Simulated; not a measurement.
# Timings for GeSiNH6Br: r²SCAN, CCSD(T) and more

GeSiNH6Br (SMILES N[SiH2][GeH2][Br]) has 10 atoms, and is taken here as neutral and with spin multiplicity 1. A run at the CCSD(T)/def2-SVP level (126 basis functions) finished in 14 s, on 2 threads of an Intel Xeon 6975P-C (Granite Rapids).

Neighbour distances include: Ge–Br 2.35 Å, Ge–Si 2.38 Å, Si–N 1.73 Å, Ge–H 1.54 Å. Single points, run with an electronic-structure code. Each run used 2 threads of an Intel Xeon 6975P-C (Granite Rapids).
- MP2 (def2-TZVPP, 253 functions; 24 frozen orbitals): 6.3 s; energy −4995.64606 hartree, correlation energy −0.87340 hartree
- CCSD(T) (def2-SVP, 126 functions; 24 frozen orbitals): 14 s; energy −4994.80315 hartree, correlation energy −0.78693 hartree

No ratio is drawn from the two times, since the runs differ in settings.

Another geometry was used too. Neighbour distances include: Ge–Br 2.30 Å, Ge–Si 2.36 Å, Si–N 1.72 Å, Ge–H 1.53 Å. Single point, run with an electronic-structure code. Settings: def2-SVP (126 functions); no search from other starts. r²SCAN-D4 took 1.4 s on 2 threads of an Intel Xeon 6975P-C (Granite Rapids). Result: energy −4998.29383 hartree, HOMO–LUMO gap 5.24 eV.

The CCSD(T)/def2-SVP run was launched with `dft run input.yaml --threads 2 --pin off --max-ram 5220MiB --events-out events.jsonl --progress --plain --runs-dir runs`.

Each time is the wall time of a single run on a host shared with other jobs, which makes it rough. The program was a development build of December 2026, and later builds may differ in speed. Unless noted, its times include a search for a lower state from other starts. The results hold for the settings shown, and need not be converged.
